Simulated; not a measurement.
# The cost of calculations on Al16N15

The system is a supercell of composition Al16N15 with a charge of +1 per cell. A run at the HSE06 level (31 atoms, 1×1×1 shifted k mesh) took 24 s, on one NVIDIA H100 GPU and 2 threads of an AMD EPYC 7R13 (Zen 3), building on an earlier run. Every run below took under a minute.

Cell: 31 atoms, edges of 6.260, 6.260 and 10.035 Å, angles of 90°, 90° and 120°, 10.98 Å³ per atom. Single points with forces, run with an electronic-structure code. Settings: a 1×1×1 shifted k mesh; no spin polarisation. Each one ran with one NVIDIA H100 GPU and 2 threads of an AMD EPYC 7R13 (Zen 3).
- LDA (plane waves to 420 eV with PAW (an earlier set)): 20 s; gap 2.92 eV, largest force 0.262 eV/Å
- PBE (plane waves to 550 eV with PAW (an earlier set)): 24 s; gap 2.99 eV, largest force 0.014 eV/Å
- r²SCAN (plane waves to 500 eV with PAW (an earlier set)): 17 s; gap 3.44 eV, largest force 0.220 eV/Å
- HSE06 (plane waves to 420 eV with PAW (an earlier set); started from an earlier run; also populations and analysis of states): 24 s; gap 4.04 eV, largest force 0.272 eV/Å

No ratio to PBE is drawn for r²SCAN or HSE06, since the runs differ in settings. The gap is 1.12 eV wider with HSE06 than with LDA. At one k point in this cell, the results of HSE06 may be off.

Each time is the wall time of a single run on a shared host, where other jobs can slow it. Other jobs may have used the GPU too. The program was a development build of December 2026, and later builds may differ in speed. Gaps lie between the cell's highest filled and lowest empty level on the k mesh. The 1×1×1 mesh is coarse, and a denser one would cost more. The results hold for the settings shown, and need not be converged.
